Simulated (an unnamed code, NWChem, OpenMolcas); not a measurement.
Timings for Si2H4OF2: CCSD(T) and more

Si2H4OF2 (SMILES O[SiH](F)[SiH2]F) has 9 atoms, and is taken here as neutral and with spin multiplicity 1. A run at the CCSD(T)/def2-TZVPP level (233 basis functions) finished in 85 s in the unnamed code, on 4 threads of an Arm Neoverse V2.

Neighbour distances include: Si–Si 2.36 Å, Si–F 1.60 to 1.61 Å, Si–O 1.63 Å, Si–H 1.48 to 1.49 Å. Single points, computed with the unnamed code. Hardware for each run: 4 threads of an Arm Neoverse V2.

Method        Basis                       Energy (hartree)  Correlation energy (hartree)  HOMO–LUMO gap (eV)  Dipole (D)  Wall time  Notes
LDA           def2-TZVPP (233 functions)  −852.47072        –                             4.79                –           0.85 s
BLYP-D4       def2-TZVPP (233 functions)  −856.59786        –                             5.02                –           1.6 s
B97M-V        def2-TZVPP (233 functions)  −856.37345        –                             5.46                –           5.5 s
r²SCAN-D4     def2-TZVPP (233 functions)  −856.44951        –                             5.58                0.97        3.1 s      also forces
CAM-B3LYP-D4  def2-TZVPP (233 functions)  −856.57467        –                             9.49                –           2.3 s
HSE06-D4      def2-TZVPP (233 functions)  −856.08089        –                             6.34                –           2.1 s
PBE0-D4       def2-TZVPP (233 functions)  −856.10590        –                             7.11                –           2.0 s
B2PLYP        def2-TZVPP (233 functions)  −856.22852        –                             –                   –           3.3 s      13 frozen orbitals
MP2           def2-QZVPP (431 functions)  −855.36306        −1.06493                      –                   –           12 s       13 frozen orbitals
RPA@PBE       def2-TZVPP (233 functions)  −855.74401        −1.55129                      –                   –           3.1 s      13 frozen orbitals
CCSD(T)       def2-TZVPP (233 functions)  −855.30349        −1.03754                      –                   –           85 s       13 frozen orbitals

On like hardware and at like settings, B2PLYP/def2-TZVPP took about 2.1 times as long as BLYP-D4/def2-TZVPP, RPA@PBE/def2-TZVPP about 2.0 times and CCSD(T)/def2-TZVPP about 55 times. No ratio to BLYP-D4/def2-TZVPP is drawn for r²SCAN-D4/def2-TZVPP or MP2/def2-QZVPP, since the runs differ in settings.

Neighbour distances include: Si–Si 2.36 Å, Si–F 1.60 to 1.61 Å, Si–O 1.63 Å, Si–H 1.48 to 1.49 Å. Single points, computed with OpenMolcas 26.06. Settings: def2-SVP (98 functions). Each one ran with 1 thread of an AMD EPYC 7R43 (Zen 3).

Method   Energy (hartree)  Correlation energy (hartree)  HOMO–LUMO gap (eV)  Dipole (D)  Notes
PBE      −855.46718        –                             5.20                0.84        also forces
r²SCAN   −855.87125        –                             5.83                0.93        also forces
HF       −853.68422        –                             14.00               1.39        also forces
B3LYP    −856.08405        –                             7.02                0.99        also forces
B2PLYP   −855.57859        –                             –                   –           13 frozen orbitals
MP2      −854.42815        −0.74393                      –                   –           13 frozen orbitals
CCSD(T)  −854.47908        −0.79486                      –                   –           13 frozen orbitals; Cholesky decomposition

The geometry is the same as just above. Single points, computed with NWChem 7.3.0. Settings: def2-SVP (98 functions). Each run used 1 thread of an Intel Xeon Platinum 8488C (Sapphire Rapids).

Method   Energy (hartree)  Correlation energy (hartree)  HOMO–LUMO gap (eV)  Dipole (D)  Notes
PBE      −855.46718        –                             5.20                0.84        also forces
HF       −853.68422        –                             14.00               1.39        also forces
PBE0     −855.52887        –                             7.41                1.03        also forces
MP2      −854.42815        −0.74393                      –                   –           13 frozen orbitals; also forces
CCSD(T)  −854.47908        −0.79486                      –                   –           13 frozen orbitals

On like hardware and at like settings, PBE0 took about as long as PBE. No ratio to PBE is drawn for MP2 or CCSD(T), since the runs differ in settings. MP2 gives 94 % of the correlation energy of CCSD(T).

The CCSD(T)/def2-TZVPP run was launched with:
    dft run in.yaml --threads 4 --pin off --events-out ev --progress --plain --max-ram 10444MiB

Each time is the wall time of a single run on a shared host, where other jobs can slow it. The times of the unnamed code are those of a development build of December 2026. Unless noted, its times include a search for a lower state from other starts. Results belong to these settings; their convergence is not shown here.
